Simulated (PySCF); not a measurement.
# C5H10O3 at 2 levels of theory: results, times and hardware

C5H10O3 (SMILES COCOCC(C)=O) has 18 atoms, and is taken here as neutral and with spin multiplicity 1. A TDDFT calculation at the PBE0/def2-SVPD level (249 basis functions) finished in 35 s in PySCF, on 1 thread of an Intel Xeon 6975P-C (Granite Rapids).

Neighbour distances: C–O 1.20 to 1.41 Å, C–C 1.50 to 1.52 Å, C–H 1.08 to 1.10 Å. TDDFT calculations with polarisability, run with PySCF 2.14.0 (with in-house routines). Settings: def2-SVPD (249 functions); density fitting. Each one ran with 1 thread of an Intel Xeon 6975P-C (Granite Rapids).

| Method | Lowest singlet excitation (eV) | HOMO–LUMO gap (eV) | Wall time | Notes |
| --- | --- | --- | --- | --- |
| PW91 | 4.18 | 3.96 | 39 s | 6 singlets and 2 triplets; Tamm–Dancoff |
| PBE0 | 4.39 | 6.68 | 35 s | 6 singlets and 2 triplets |

No ratio is drawn from the two times, since the runs differ in settings.

Each time is the wall time of a single run on a shared host, where other jobs can slow it. Results belong to these settings; their convergence is not shown here.
